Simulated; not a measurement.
# Timings for WH8O5: HF and B3LYP

WH8O5 has 14 atoms, and is taken here as neutral and with spin multiplicity 1. A geometry optimisation at the B3LYP-D4/def2-SVP level (142 basis functions) took 3.1 min, on 4 threads of an Arm Neoverse V1. Every run below took under five minutes.

Neighbour distances at the start: W–O 1.90 to 1.96 Å, W–H 1.72 Å, O–H 0.96 to 0.97 Å, H–H 0.72 Å. No bond of normal length joins WH6O5 and H2, which come within 2.22 Å. Geometry optimisation, run with an electronic-structure code. Settings: def2-SVP (142 functions); core potential. B3LYP-D4 took 3.1 min on 4 threads of an Arm Neoverse V1. Result: energy −447.89149 hartree, dipole 2.26 D.

Neighbour distances at the start: W–O 1.87 to 1.94 Å, W–H 1.69 Å, O–H 0.94 to 0.95 Å, H–H 0.71 Å. No bond of normal length joins WH6O5 and H2, which come within 2.15 Å. Geometry optimisation, run with an electronic-structure code. Settings: def2-SVP (142 functions); core potential. HF took 41 s on 4 threads of an Arm Neoverse V2. Result: energy −445.09824 hartree, dipole 2.24 D.

The B3LYP-D4 run was launched with `dft run input.yaml --threads 4 --pin off --max-ram 5120MiB --backend cpu --events-out ev --progress --plain --runs-dir out`.

Each time is the wall time of a single run on a shared host, where other jobs can slow it. The times of the program are those of a development build of December 2026. Unless noted, its times include a search for a lower state from other starts. Results belong to these settings; their convergence is not shown here.
